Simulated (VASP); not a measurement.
# What PBE and r²SCAN cost for CaH20O10Cl2

The system is a disordered cell of composition CaH20O10Cl2. A run at the r²SCAN-D3(BJ) level (33 atoms, 1×1×1 k mesh) took 3.8 min in VASP, with 1 MPI rank on an Intel Xeon Platinum 8488C (Sapphire Rapids).

Cell: 33 atoms, edges of 7.384 Å, angles of 90°, 12.20 Å³ per atom. Single point with forces and stress, computed with VASP 6.6.1. Settings: plane waves to 520 eV with PAW (Ca_sv, Cl, H, O); a 1×1×1 k mesh; no spin polarisation. PBE-D3(BJ) took 32 s with 1 MPI rank on an AMD EPYC 9R45 (Zen 5). Result: gap 4.47 eV, pressure 0.0 GPa, largest force 1.952 eV/Å.

The forces show that the atoms are well away from equilibrium.

Another structure of this composition: 33 atoms, edges of 7.807 Å, angles of 90°, 14.42 Å³ per atom. Single point with forces and stress, computed with VASP 6.6.1. Settings: plane waves to 520 eV with PAW (Ca_sv, Cl, H, O); a 1×1×1 k mesh; no spin polarisation. r²SCAN-D3(BJ) took 3.8 min with 1 MPI rank on an Intel Xeon Platinum 8488C (Sapphire Rapids). Result: gap 4.39 eV, pressure −0.5 GPa, largest force 2.092 eV/Å.

The forces show that the atoms are well away from equilibrium. The time of r²SCAN-D3(BJ) includes a first step with PBE, which took 56 s.

Each step of the r²SCAN-D3(BJ) run was launched with `mpirun -np 1 vasp_gam > vasp.out`.

Each time is the wall time of a single run on a shared host, where other jobs can slow it. Gaps lie between the cell's highest filled and lowest empty level on the k mesh. The 1×1×1 mesh is coarse, and a denser one would cost more. The results hold for the settings shown, and need not be converged.
